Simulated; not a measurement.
C2H6FNSi at 11 levels of theory: results, times and hardware

C2H6FNSi (SMILES CN1C[SiH]1F) has 11 atoms, and is taken here as neutral and with spin multiplicity 1. A run at the CCSD(T)/def2-TZVPP level (250 basis functions) needed 2.3 min, on 4 threads of an Arm Neoverse V2. Every run below took under five minutes.

Neighbour distances include: Si–F 1.59 Å, Si–N 1.65 Å, Si–C 1.83 Å, C–N 1.43 to 1.49 Å. Single points, run with an electronic-structure code. Each one ran with 4 threads of an Arm Neoverse V2.

Method     Basis                       Energy (hartree)  Correlation energy (hartree)  HOMO–LUMO gap (eV)  Dipole (D)  Wall time  Notes
LDA        def2-TZVPP (250 functions)  −521.05909        –                             4.99                –           1.1 s
BLYP-D4    def2-TZVPP (250 functions)  −523.99021        –                             5.04                –           1.9 s
B97M-V     def2-TZVPP (250 functions)  −523.92765        –                             5.59                –           8.0 s
r²SCAN-D4  def2-TZVPP (250 functions)  −523.89986        –                             5.66                1.52        4.4 s      also forces
HSE06-D4   def2-TZVPP (250 functions)  −523.65441        –                             6.46                –           2.9 s
LC-ωPBE    def2-TZVPP (250 functions)  −523.81653        –                             12.10               –           2.1 s
PBE0-D4    def2-TZVPP (250 functions)  −523.67307        –                             7.23                –           2.7 s
B2PLYP     def2-TZVPP (250 functions)  −523.75496        –                             –                   –           4.7 s      9 frozen orbitals
MP2        def2-QZVPP (478 functions)  −523.18860        −0.98550                      –                   –           20 s       9 frozen orbitals
RPA@PBE    def2-TZVPP (250 functions)  −523.59887        −1.47618                      –                   –           4.9 s      9 frozen orbitals
CCSD(T)    def2-TZVPP (250 functions)  −523.16753        −0.98513                      –                   –           2.3 min    9 frozen orbitals

With matching settings and hardware, B2PLYP/def2-TZVPP took about 4.1 times as long as LDA/def2-TZVPP, RPA@PBE/def2-TZVPP about 4.2 times and CCSD(T)/def2-TZVPP about 120 times. No ratio to LDA/def2-TZVPP is drawn for r²SCAN-D4/def2-TZVPP or MP2/def2-QZVPP, since the runs differ in settings.

The CCSD(T)/def2-TZVPP run was launched with:
    dft run in.yaml --threads 4 --pin off --events-out ev --progress --plain --max-ram 10444MiB

Times are wall-clock times, each measured once on a shared host, where other jobs can slow it. The program was a development build of December 2026, and later builds may differ in speed. Unless noted, its times include a search for a lower state from other starts. Results belong to these settings; their convergence is not shown here.
